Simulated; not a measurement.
# GaGeNH5Cl at 2 levels of theory: results, times and hardware

GaGeNH5Cl has 9 atoms, and is taken here as neutral and with spin multiplicity 1. A run at the r²SCAN-D4/def2-SVP level (121 basis functions) needed 1.8 s, on 2 threads of an Intel Xeon 6975P-C (Granite Rapids).

Neighbour distances include: Ga–Ge 2.81 Å, Ga–Cl 2.07 Å, Ge–N 2.02 Å, Ga–N 2.06 Å. Single points, computed with an electronic-structure code. Hardware for each run: 2 threads of an Intel Xeon 6975P-C (Granite Rapids).
- r²SCAN-D4 (def2-SVP, 121 functions; no search from other starts): 1.8 s; energy −4519.11624 hartree, HOMO–LUMO gap 3.90 eV
- HF (STO-3G, 55 functions): 0.44 s; energy −4463.93716 hartree

No ratio is drawn from the two times, since the runs differ in settings.

The r²SCAN-D4/def2-SVP run was launched with `dft run input.yaml --threads 2 --pin off --max-ram 4350MiB --events-out events.jsonl --progress --plain --runs-dir runs`.

Times are wall-clock times, each measured once on a shared host, where other jobs can slow it. The times of the program are those of a development build of December 2026. Unless noted, its times include a search for a lower state from other starts. The results hold for the settings shown, and need not be converged.
